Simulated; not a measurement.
What PBE and CAM-B3LYP cost for C2H6F2GeO2

C2H6F2GeO2 (SMILES C[O][Ge]([F])([F])[O]C) has 13 atoms, and is taken here as neutral and with spin multiplicity 3, which need not be its ground state. A run at the CAM-B3LYP-D3(BJ)-ATM/aug-pcseg-2 level (473 basis functions) needed 24 s, on one NVIDIA H100 GPU and 2 threads of an AMD EPYC 7R13 (Zen 3). Every run below took under a minute.

Neighbour distances: Ge–F 1.71 Å, Ge–O 1.74 Å, C–O 1.42 Å, C–H 1.09 Å. Single points with forces, computed with an electronic-structure code. Settings: unrestricted.

Method                Basis                        Energy (hartree)  Dipole (D)  Wall time  Hardware                                            Notes
PBE-D4                cc-pVDZ (141 functions)      −2506.05652       4.76        17 s       2 threads, AMD EPYC 7R13 (Zen 3)
CAM-B3LYP-D3(BJ)-ATM  aug-pcseg-2 (473 functions)  −2507.05959       5.52        24 s       1 × NVIDIA H100 + 2 threads, AMD EPYC 7R13 (Zen 3)  density fitting

No ratio is drawn from the two times, since the runs differ in hardware and settings.

The CAM-B3LYP-D3(BJ)-ATM/aug-pcseg-2 run was launched with:
    dft run in.yaml --threads 2 --pin off --events-out ev --progress --plain --max-ram 32768MiB --backend cuda --devices 0, --max-vram 18GiB

Times are wall-clock times, each measured once on a shared host, where other jobs can slow it. Other jobs may have used the GPU too. The program was a development build of December 2026, and later builds may differ in speed. Unless noted, its times include a search for a lower state from other starts. The results hold for the settings shown, and need not be converged.
